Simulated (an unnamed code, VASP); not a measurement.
# ScIr2Si2 at 2 levels of theory: results, times and hardware

The system is a crystal of composition ScIr2Si2. A run at the PBE0 level (5 atoms, 3×3×3 k mesh) took 7.1 min in VASP, with 1 MPI rank on an Intel Xeon Platinum 8488C (Sapphire Rapids).

Starting cell: 5 atoms, space group I4/mmm, edges of 5.619 Å, angles of 138.4°, 138.4° and 60.2°, 15.44 Å³ per atom. Relaxation of cell and atoms, run with the unnamed code. Further output: fields on a grid. Settings: plane waves to 420 eV with PAW; a 12×12×12 k mesh; no spin polarisation; PBEsol. Result: relaxed volume 15.44 Å³/atom, no gap.

Another cell: 5 atoms, space group I4/mmm, edges of 3.889, 3.889 and 5.677 Å, angles of 70°, 70° and 90°, 15.02 Å³ per atom. Single point with forces and stress, run with VASP 6.6.1. Settings: plane waves to 400 eV with PAW (Ir, Sc_sv, Si); a 3×3×3 k mesh; no spin polarisation. PBE0 took 7.1 min with 1 MPI rank on an Intel Xeon Platinum 8488C (Sapphire Rapids). Result: no gap, pressure 12.8 GPa, largest force 1.738 eV/Å.

The forces show that the atoms are well away from equilibrium. The time of PBE0 includes a first step with PBE, which took 8.9 s.

Each step of the PBE0 run was launched with `mpirun -np 1 vasp_std > vasp.out`.

Times are wall-clock times, each measured once on a shared host, where other jobs can slow it. The unnamed code was a development build of December 2026. The 3×3×3 mesh is coarse, and a denser one would cost more. Results belong to these settings; their convergence is not shown here.
